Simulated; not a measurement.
What r²SCAN and CCSD(T) cost for C3H2B

C3H2B (SMILES B1[C]2[CH][C]12) has 6 atoms, and is taken here as neutral and with spin multiplicity 2. A run at the CCSD(T)/def2-SVP level (66 basis functions) finished in 2.8 s, on 1 thread of an AMD EPYC 9R45 (Zen 5). Every run below took under ten seconds.

Neighbour distances: C–C 1.40 to 1.52 Å, B–C 1.51 Å, C–H 1.09 Å, B–H 1.20 Å. Single points, run with an electronic-structure code. Settings: unrestricted. Each one ran with 1 thread of an AMD EPYC 9R45 (Zen 5).

Method   Basis                       Energy (hartree)  Correlation energy (hartree)  Wall time  Notes
MP2      def2-TZVPP (152 functions)  −139.84037        −0.52754                      3.3 s      4 frozen orbitals
CCSD(T)  def2-SVP (66 functions)     −139.64632        −0.48998                      2.8 s      4 frozen orbitals

No ratio is drawn from the two times, since the runs differ in settings.

Another geometry was used too. Neighbour distances: C–C 1.33 to 1.70 Å, B–C 1.44 to 1.62 Å, C–H 1.06 Å, B–H 1.15 Å. Single point, run with an electronic-structure code. Settings: def2-SVP (66 functions); unrestricted; no search from other starts. r²SCAN-D4 took 1.0 s on 1 thread of an AMD EPYC 9R45 (Zen 5). Result: energy −139.97488 hartree.

The CCSD(T)/def2-SVP run was launched with:
    dft run input.yaml --threads 1 --pin off --max-ram 2610MiB --events-out events.jsonl --progress --plain --runs-dir runs

Times are wall-clock times, each measured once on a shared host, where other jobs can slow it. The times of the program are those of a development build of December 2026. Unless noted, its times include a search for a lower state from other starts. Results belong to these settings; their convergence is not shown here.
